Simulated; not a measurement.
Timings for C24H20S2: PBE and PBE0

C24H20S2 (SMILES SC=Cc1ccc(C=Cc2ccc(C=Cc3ccc(S)cc3)cc2)cc1) has 46 atoms, and is taken here as neutral and with spin multiplicity 3, which need not be its ground state. A run at the PBE0-D4/def2-TZVP level (938 basis functions) took 18 s, on one NVIDIA H100 GPU and 2 threads of an AMD EPYC 7R13 (Zen 3). Every run below took under a minute.

Neighbour distances: C–S 1.76 to 1.77 Å, C–C 1.36 to 1.46 Å, S–H 1.36 Å, C–H 1.10 Å. Single points, computed with an electronic-structure code. Settings: def2-TZVP (938 functions); unrestricted; no search from other starts; density fitting. Hardware for each run: one NVIDIA H100 GPU and 2 threads of an AMD EPYC 7R13 (Zen 3).

Method   Energy (hartree)  Wall time  Notes
PBE-D4   −1721.76128       9.5 s      started from an earlier run
PBE0-D4  −1721.88139       18 s

No cost ratio is given, since the runs differ in settings.

The PBE0-D4 run was launched with:
    dft run in.yaml --threads 2 --pin off --events-out ev --progress --plain --max-ram 22528MiB --backend cuda --devices 0, --max-vram 18GiB

Each time is the wall time of a single run on a host shared with other jobs, which makes it rough. Other jobs may have used the GPU too. The program was a development build of December 2026, and later builds may differ in speed. The results hold for the settings shown, and need not be converged.
